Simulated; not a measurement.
# The cost of calculations on CH2FNaS

CH2FNaS has 6 atoms, and is taken here as neutral and with spin multiplicity 1. A run at the r²SCAN-D4/def2-SVP level (71 basis functions) finished in 3.3 s, on 2 threads of an AMD EPYC (Zen 3). Every run below took under ten seconds.

Neighbour distances: C–S 1.60 Å, C–F 1.34 Å, Na–H 1.58 Å, C–H 1.08 Å. No bond of normal length joins CHFS and NaH, which come within 2.40 Å. Single points, computed with an electronic-structure code. Hardware for each run: 2 threads of an AMD EPYC (Zen 3).

| Method | Basis | Energy (hartree) | Wall time | Notes |
| --- | --- | --- | --- | --- |
| r²SCAN-D4 | def2-SVP (71 functions) | −699.13426 | 3.3 s | no search from other starts |
| HF | STO-3G (30 functions) | −689.46152 | 0.59 s |  |

No ratio is drawn from the two times, since the runs differ in settings.

The r²SCAN-D4/def2-SVP run was launched with `dft run input.yaml --threads 2 --pin off --max-ram 4350MiB --events-out events.jsonl --progress --plain --runs-dir runs`.

Each time is the wall time of a single run on a shared host, where other jobs can slow it. The times of the program are those of a development build of December 2026. Unless noted, its times include a search for a lower state from other starts. Results belong to these settings; their convergence is not shown here.
